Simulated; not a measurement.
# CH3Cl2Sn at 11 levels of theory: results, times and hardware

CH3Cl2Sn (SMILES [CH3][Sn]([Cl])[Cl]) has 7 atoms, and is taken here as neutral and with spin multiplicity 2. A run at the CCSD(T)/def2-TZVPP level (207 basis functions) needed 6.8 min, on 4 threads of an Arm Neoverse V2. Every run below took under ten minutes.

Neighbour distances: Sn–Cl 2.35 Å, Sn–C 2.17 Å, C–H 1.09 Å. Single points, run with an electronic-structure code. Settings: unrestricted; core potential. Hardware for each run: 4 threads of an Arm Neoverse V2.

| Method | Basis | Energy (hartree) | Correlation energy (hartree) | Dipole (D) | Wall time | Notes |
| --- | --- | --- | --- | --- | --- | --- |
| LDA | def2-TZVPP (207 functions) | −1171.03947 | – | – | 1.7 s |  |
| BLYP-D4 | def2-TZVPP (207 functions) | −1174.66925 | – | – | 3.4 s |  |
| B97M-V | def2-TZVPP (207 functions) | −1174.49837 | – | – | 13 s |  |
| r²SCAN-D4 | def2-TZVPP (207 functions) | −1174.73574 | – | 3.51 | 8.5 s | also forces |
| HSE06-D4 | def2-TZVPP (207 functions) | −1174.37559 | – | – | 6.5 s |  |
| LC-ωPBE | def2-TZVPP (207 functions) | −1174.48775 | – | – | 4.1 s |  |
| PBE0-D4 | def2-TZVPP (207 functions) | −1174.39505 | – | – | 6.0 s |  |
| PBE-QIDH | def2-TZVPP (207 functions) | −1174.01813 | – | – | 7.5 s | 15 frozen orbitals |
| MP2 | def2-QZVPP (369 functions) | −1173.24324 | −1.11698 | – | 21 s | 15 frozen orbitals |
| RPA@PBE | def2-TZVPP (207 functions) | −1173.38441 | −1.34820 | – | 6.5 s | 15 frozen orbitals |
| CCSD(T) | def2-TZVPP (207 functions) | −1173.02245 | −0.92621 | – | 6.8 min | 15 frozen orbitals |

No ratio to LDA/def2-TZVPP is drawn for the higher levels, because of different settings or searches for a lower state.

The CCSD(T)/def2-TZVPP run was launched with `dft run in.yaml --threads 4 --pin off --events-out ev --progress --plain --max-ram 10444MiB`.

Each time is the wall time of a single run on a shared host, where other jobs can slow it. The times of the program are those of a development build of December 2026. Unless noted, its times include a search for a lower state from other starts. Results belong to these settings; their convergence is not shown here.
